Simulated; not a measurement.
# What r²SCAN and CCSD(T) cost for C3H8Se2Si

C3H8Se2Si (SMILES C=C[Se][SiH](C)[SeH]) has 14 atoms, and is taken here as neutral and with spin multiplicity 1. A run at the CCSD(T)/def2-SVP level (164 basis functions) finished in 83 s, on 4 threads of an Arm Neoverse V1. Every run below took under five minutes.

Neighbour distances include: Si–Se 2.30 to 2.31 Å, C–Se 1.92 Å, Si–C 1.88 Å, C–C 1.33 Å. Single points, computed with an electronic-structure code. Hardware for each run: 4 threads of an Arm Neoverse V1.

| Method | Basis | Energy (hartree) | Correlation energy (hartree) | HOMO–LUMO gap (eV) | Dipole (D) | Wall time | Notes |
| --- | --- | --- | --- | --- | --- | --- | --- |
| PBE0 | def2-SVPD (230 functions) | −5210.18662 | – | 5.88 | 0.71 | 13 s | also forces |
| MP2 | def2-TZVPP (343 functions) | −5208.15265 | −1.17402 | – | – | 21 s | 26 frozen orbitals |
| CCSD(T) | def2-SVP (164 functions) | −5207.21878 | −1.07094 | – | – | 83 s | 26 frozen orbitals |

No ratio to PBE0/def2-SVPD is drawn for MP2/def2-TZVPP or CCSD(T)/def2-SVP, since the runs differ in settings.

Another geometry was used too. Neighbour distances include: Si–Se 2.30 to 2.31 Å, C–Se 1.91 Å, Si–C 1.89 Å, C–C 1.32 Å. Single point, run with an electronic-structure code. Settings: def2-SVP (164 functions); no search from other starts. r²SCAN-D4 took 3.6 s on 4 threads of an Arm Neoverse V1. Result: energy −5210.89487 hartree.

The CCSD(T)/def2-SVP run was launched with `dft run input.yaml --threads 4 --pin off --max-ram 7830MiB --events-out events.jsonl --progress --plain --runs-dir runs`.

Times are wall-clock times, each measured once on a shared host, where other jobs can slow it. The program was a development build of December 2026, and later builds may differ in speed. Unless noted, its times include a search for a lower state from other starts. Results belong to these settings; their convergence is not shown here.
